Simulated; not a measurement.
# C3H5KZn at 3 levels of theory: results, times and hardware

C3H5KZn (SMILES C=[C](C)[Zn][K]) has 10 atoms, and is taken here as neutral and with spin multiplicity 1. A run at the CCSD(T)/def2-SVP level (122 basis functions) finished in 37 s, on 2 threads of an Arm Neoverse V1. Every run below took under a minute.

Neighbour distances: K–Zn 3.26 Å, Zn–C 2.02 Å, C–C 1.34 to 1.50 Å, C–H 1.10 to 1.11 Å. Single points, run with an electronic-structure code. Each one ran with 2 threads of an Arm Neoverse V1.

| Method | Basis | Energy (hartree) | Correlation energy (hartree) | Wall time | Notes |
| --- | --- | --- | --- | --- | --- |
| MP2 | def2-TZVPP (260 functions) | −2494.97192 | −1.50455 | 12 s | 13 frozen orbitals |
| CCSD(T) | def2-SVP (122 functions) | −2493.90010 | −0.88071 | 37 s | 13 frozen orbitals |

No ratio is drawn from the two times, since the runs differ in settings.

Another geometry was used too. Neighbour distances: K–Zn 2.88 Å, Zn–C 2.11 Å, C–C 1.33 to 1.51 Å, C–H 1.09 to 1.10 Å. Single point, run with an electronic-structure code. Settings: def2-SVP (122 functions); no search from other starts. r²SCAN-D4 took 3.6 s on 2 threads of an Arm Neoverse V1. Result: energy −2496.04450 hartree.

The CCSD(T)/def2-SVP run was launched with `dft run input.yaml --threads 2 --pin off --max-ram 4350MiB --events-out events.jsonl --progress --plain --runs-dir runs`.

Times are wall-clock times, each measured once on a host shared with other jobs, which makes it rough. The times of the program are those of a development build of December 2026. Unless noted, its times include a search for a lower state from other starts. Results belong to these settings; their convergence is not shown here.
